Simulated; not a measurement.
How long does r²SCAN take for Au3Sn?

The system is a crystal of composition Au3Sn. A relaxation of cell and atoms at the r²SCAN level (4 atoms, 4×4×4 k mesh) finished in 25 s, on 1 thread of an Intel Xeon Platinum 8259CL (Cascade Lake).

Starting cell: 4 atoms, space group Fm-3m, edges of 4.876 Å, angles of 60°, 20.49 Å³ per atom. Relaxations of cell and atoms, run with an electronic-structure code. Settings: no spin polarisation.

Method  Basis        k mesh    Relaxed volume (Å³/atom)  Gap (eV)  Wall time  Hardware
PBE     PAW, 420 eV  12×12×12  19.84                     none      76 s       1 thread, Arm Neoverse V1
r²SCAN  PAW, 500 eV  4×4×4     19.08                     none      25 s       1 thread, Intel Xeon Platinum 8259CL (Cascade Lake)

No cost ratio is given, since the runs differ in hardware and settings.

The r²SCAN run was launched with:
    dft run input.yaml --threads 1 --pin off --max-ram 2560MiB --backend cpu --events-out ev --progress --plain --runs-dir out

Each time is the wall time of a single run on a host shared with other jobs, which makes it rough. The program was a development build of December 2026, and later builds may differ in speed. Results belong to these settings; their convergence is not shown here.
